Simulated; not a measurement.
# The cost of calculations on C9H21In

C9H21In has 31 atoms, and is taken here with a charge of +1 and with spin multiplicity 2. A run at the PBE0-D4/def2-TZVP level (455 basis functions) needed 75 s, on 4 threads of an Arm Neoverse V2. Every run below took under five minutes.

Neighbour distances: In–C 2.23 to 2.24 Å, C–C 1.53 Å, C–H 1.11 to 1.12 Å. Single points, computed with an electronic-structure code. Settings: def2-TZVP (455 functions); unrestricted; no search from other starts; core potential. Each one ran with 4 threads of an Arm Neoverse V2.

| Method | Energy (hartree) | Wall time | Notes |
| --- | --- | --- | --- |
| PBE-D4 | −545.07108 | 49 s | started from an earlier run |
| PBE0-D4 | −545.12601 | 75 s |  |

No cost ratio is given, since the runs differ in settings.

The PBE0-D4 run was launched with `dft run in.yaml --threads 4 --pin off --events-out ev --progress --plain --max-ram 6963MiB`.

Times are wall-clock times, each measured once on a host shared with other jobs, which makes it rough. The program was a development build of December 2026, and later builds may differ in speed. The results hold for the settings shown, and need not be converged.
